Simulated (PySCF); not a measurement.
[The picture that belongs here is missing.]

C2H6, SMILES `CC`. Rigid stretch of the C1–C2 bond. The two CASSCF(2,2) natural orbitals nearest half filling (orbital 1 the more occupied).

Level of theory: cc-pVDZ basis (PySCF), at a geometry from GFN2-xTB.

Cartesian coordinates (Å):

```
C1      -0.7607    0.0000    0.0000
C2       0.7607    0.0000    0.0000
H3      -1.1438    0.3852   -0.9424
H4      -1.1435   -1.0090    0.1375
H5      -1.1438    0.6235    0.8048
H6       1.1437    1.0083   -0.1405
H7       1.1437   -0.6258   -0.8030
H8       1.1437   -0.3825    0.9435
```

> Give the bond length and the occupations for each column.

A: 1.53 Å, occupations 1.98 and 0.02. B: 1.90 Å, occupations 1.95 and 0.05. C: 1.40 Å, occupations 1.99 and 0.01.

> Where does the UHF solution part from RHF?

Between 1.90 Å (⟨S²⟩ = 0, the two coincide) and 2.20 Å (⟨S²⟩ = 0.28); at 4.00 Å ⟨S²⟩ is 1.01 and UHF lies 4.6 eV below RHF.

> How much energy does the stretch cost?

By CASSCF, 4.1 eV from the lowest point of the scan (1.53 Å) to 4.00 Å; RHF gives 8.2 eV. The fragments aren't relaxed and dynamic correlation is missing, so this isn't a bond dissociation energy.
